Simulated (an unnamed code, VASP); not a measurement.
# HgZn2: results and run times by method

The system is a crystal of composition HgZn2. A relaxation of cell and atoms at the r²SCAN level (6 atoms, 8×8×8 k mesh) took 33 min in VASP, with 1 MPI rank on an Intel Xeon.

Starting cell: 6 atoms, space group Fd-3m, edges of 5.491 Å, angles of 60°, 19.51 Å³ per atom. Relaxation of cell and atoms, run with VASP 6.6.1. Settings: plane waves to 550 eV with PAW (Hg, Zn); an 8×8×8 k mesh; no spin polarisation. r²SCAN took 33 min with 1 MPI rank on an Intel Xeon. Result: relaxed volume 17.41 Å³/atom, no gap.

The time of r²SCAN includes a first relaxation with PBE, which took 11 min.

Starting cell: 6 atoms, space group Fd-3m, edges of 5.335 Å, angles of 60°, 17.89 Å³ per atom. Relaxation of cell and atoms, run with the unnamed code. Settings: plane waves to 420 eV with PAW; a 10×10×10 k mesh; no spin polarisation. PBE result: relaxed volume 18.33 Å³/atom, no gap.

Each step of the r²SCAN run was launched with `mpirun -np 1 vasp_std > vasp.out`.

Each time is the wall time of a single run on a shared host, where other jobs can slow it. Results belong to these settings; their convergence is not shown here.
